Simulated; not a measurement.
HfO2 at 2 levels of theory: results, times and hardware

The system is a periodic cell of composition HfO2. A run at the PBE0 level (96 atoms, 1×1×1 shifted k mesh) needed 87 s, on one NVIDIA H100 GPU and 4 threads of an AMD EPYC 7R13 (Zen 3). Every run below took under five minutes.

Cell: 96 atoms, space group P1, edges of 10.383, 9.964 and 10.013 Å, angles of 90°, 10.79 Å³ per atom. Single points with forces, populations and analysis of states, computed with an electronic-structure code. Settings: plane waves to 420 eV with PAW; a 1×1×1 shifted k mesh; no spin polarisation; symmetry off. Each run used one NVIDIA H100 GPU and 4 threads of an AMD EPYC 7R13 (Zen 3).

Method  Gap (eV)  Largest force (eV/Å)  Wall time  Notes
PBEsol  1.25      22.742                8.2 s      also stress
PBE0    3.21      23.606                87 s

No cost ratio is given, since the runs differ in settings. The gap is 1.96 eV wider with PBE0 than with PBEsol. The forces show that the atoms are well away from equilibrium.

The PBE0 run was launched with:
    dft run in.yaml --threads 4 --pin off --max-ram 42750MiB --runs-dir r --events-out ev --progress --plain --backend cuda --devices 0, --max-vram 37GiB

Each time is the wall time of a single run on a shared host, where other jobs can slow it. Other jobs may have used the GPU too. The program was a development build of December 2026, and later builds may differ in speed. Gaps are read on the k mesh, which can miss the band edges. Results belong to these settings; their convergence is not shown here.
